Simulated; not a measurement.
# Timings for BeF2: PBEsol and r²SCAN

The system is a crystal of composition BeF2. A relaxation of cell and atoms at the r²SCAN+rVV10 level (3 atoms, 12×12×4 k mesh) took 63 s, on 2 threads of an AMD EPYC (Zen 3).

Starting cell: 3 atoms, space group P-6m2, edges of 2.512, 2.512 and 5.668 Å, angles of 90°, 90° and 120°, 10.32 Å³ per atom. Relaxation of cell and atoms, run with an electronic-structure code. Settings: plane waves to 500 eV with PAW; a 12×12×4 k mesh; no spin polarisation. r²SCAN+rVV10 took 63 s on 2 threads of an AMD EPYC (Zen 3). Result: relaxed volume 8.98 Å³/atom, gap 8.32 eV.

Starting cell: 6 atoms, space group P1, edges of 2.509, 4.995 and 5.705 Å, angles of 89.1°, 90.8° and 120.9°, 10.23 Å³ per atom. Relaxation of cell and atoms, run with an electronic-structure code. Settings: plane waves to 420 eV with PAW; an 8×8×4 k mesh; no spin polarisation. PBEsol took 8.1 min on 2 threads of an AMD EPYC (Zen 3). Result: relaxed volume 11.01 Å³/atom, gap 8.40 eV.

The r²SCAN+rVV10 run was launched with `dft run input.yaml --threads 2 --pin off --max-ram 2211MiB --backend cpu --events-out ev --progress --plain --runs-dir out`.

Times are wall-clock times, each measured once on a shared host, where other jobs can slow it. The program was a development build of December 2026, and later builds may differ in speed. Gaps are read on the k mesh, which can miss the band edges. The results hold for the settings shown, and need not be converged.
